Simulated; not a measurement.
# MoPd3: results and run times by method

The system is a crystal of composition MoPd3. A relaxation of cell and atoms at the r²SCAN level (4 atoms, 12×12×12 k mesh) needed 1.9 min, on 1 thread of an Arm Neoverse V1. Every run below took under five minutes.

Starting cell: 4 atoms, space group Pm-3m, edges of 3.904 Å, angles of 90°, 14.88 Å³ per atom. Relaxations of cell and atoms, computed with an electronic-structure code. Settings: no spin polarisation.

| Method | Basis | k mesh | Relaxed volume (Å³/atom) | Gap (eV) | Wall time | Hardware |
| --- | --- | --- | --- | --- | --- | --- |
| PBE | PAW, 420 eV | 4×4×4 | 15.26 | none | 6.2 s | 1 thread, Arm Neoverse V2 |
| r²SCAN | PAW, 500 eV | 12×12×12 | 14.91 | none | 1.9 min | 1 thread, Arm Neoverse V1 |

No ratio is drawn from the two times, since the runs differ in hardware and settings.

The r²SCAN run was launched with `dft run input.yaml --threads 1 --pin off --max-ram 2560MiB --backend cpu --events-out ev --progress --plain --runs-dir out`.

Each time is the wall time of a single run on a shared host, where other jobs can slow it. The times of the program are those of a development build of December 2026. Results belong to these settings; their convergence is not shown here.
